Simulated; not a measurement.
CH4AlO: results and run times by method

CH4AlO has 7 atoms, and is taken here with a charge of +1 and with spin multiplicity 1. A run at the CCSD(T)/def2-TZVPP level (160 basis functions) needed 16 s, on 2 threads of an Arm Neoverse V1.

Neighbour distances: Al–O 2.03 Å, C–O 1.22 Å, C–H 1.10 Å, H–H 0.75 Å. No bond of normal length joins CH2AlO and H2, which come within 2.88 Å. Single points, run with an electronic-structure code. Settings: def2-TZVPP (160 functions). Each run used 2 threads of an Arm Neoverse V1.

Method     Energy (hartree)  Correlation energy (hartree)  HOMO–LUMO gap (eV)  Wall time  Notes
PBE-D4     −357.64460        –                             –                   1.4 s
r²SCAN-D4  −357.81415        –                             –                   3.1 s
B3LYP-D4   −357.95371        –                             –                   1.9 s
PBE0-D4    −357.66683        –                             4.75                1.8 s
ωB97M-V    −357.85828        –                             –                   6.0 s
CCSD(T)    −357.26446        −0.50125                      –                   16 s       7 frozen orbitals

At the same numerical settings on the same kind of machine, r²SCAN-D4 took about 2.3 times as long as PBE-D4, ωB97M-V about 4.5 times and CCSD(T) about 12 times.

The CCSD(T) run was launched with:
    dft run in.yaml --threads 2 --pin off --events-out ev --progress --plain --max-ram 4352MiB

Times are wall-clock times, each measured once on a shared host, where other jobs can slow it. The times of the program are those of a development build of December 2026. Unless noted, its times include a search for a lower state from other starts. Results belong to these settings; their convergence is not shown here.
